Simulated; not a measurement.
The cost of calculations on GaSi11O24

The system is a supercell of composition GaSi11O24. A run at the HSE06 level (36 atoms, 1×1×1 shifted k mesh) finished in 70 s, on 8 threads of an Arm Neoverse V2, building on an earlier run.

Cell: 36 atoms, edges of 7.454, 7.454 and 10.042 Å, angles of 70.3°, 70.3° and 71.4°, 13.36 Å³ per atom. Single points with forces, run with an electronic-structure code. Settings: a 1×1×1 shifted k mesh; spin-polarised; total moment held. Hardware for each run: 8 threads of an Arm Neoverse V2.

Method  Basis                         Gap (eV)  Largest force (eV/Å)  Net moment (μB)  Wall time  Notes
PBE     PAW (an earlier set), 550 eV  0.12      0.019                 1.00             7.9 s
r²SCAN  PAW (an earlier set), 500 eV  0.15      0.356                 1.00             11 s
HSE06   PAW (an earlier set), 420 eV  0.66      0.569                 1.00             70 s       started from an earlier run; also populations, field gradients and analysis of states

No ratio to PBE is drawn for r²SCAN or HSE06, since the runs differ in settings. At one k point in this cell, the results of HSE06 may be off.

The HSE06 run was launched with:
    dft run input.yaml --threads 8 --pin off --max-ram 18841MiB --backend cpu --events-out ev --progress --plain --runs-dir out

Times are wall-clock times, each measured once on a shared host, where other jobs can slow it. The program was a development build of December 2026, and later builds may differ in speed. With spin, its times can include a search for a lower state. Gaps lie between the cell's highest filled and lowest empty level on the k mesh. The 1×1×1 mesh is coarse, and a denser one would cost more. The results hold for the settings shown, and need not be converged.
